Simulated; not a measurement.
# The cost of calculations on C5H5BO2

C5H5BO2 (SMILES C#CC1=CO[BH2-][O+]=C1) has 13 atoms, and is taken here as neutral and with spin multiplicity 1. A run at the r²SCAN-D4/def2-SVP level (137 basis functions) took 1.4 s, on 4 threads of an Arm Neoverse V2. Every run below took under ten seconds.

Neighbour distances include: C–O 1.26 Å, B–O 1.54 Å, C–C 1.20 to 1.41 Å, C–H 1.05 to 1.09 Å. Single points, run with an electronic-structure code. Hardware for each run: 4 threads of an Arm Neoverse V2.

| Method | Basis | Energy (hartree) | Wall time | Notes |
| --- | --- | --- | --- | --- |
| r²SCAN-D4 | def2-SVP (137 functions) | −368.30787 | 1.4 s | no search from other starts |
| HF | STO-3G (45 functions) | −361.93421 | 0.16 s |  |

No cost ratio is given, since the runs differ in settings.

The r²SCAN-D4/def2-SVP run was launched with `dft run input.yaml --threads 4 --pin off --max-ram 7830MiB --events-out events.jsonl --progress --plain --runs-dir runs`.

Each time is the wall time of a single run on a host shared with other jobs, which makes it rough. The program was a development build of December 2026, and later builds may differ in speed. Unless noted, its times include a search for a lower state from other starts. Results belong to these settings; their convergence is not shown here.
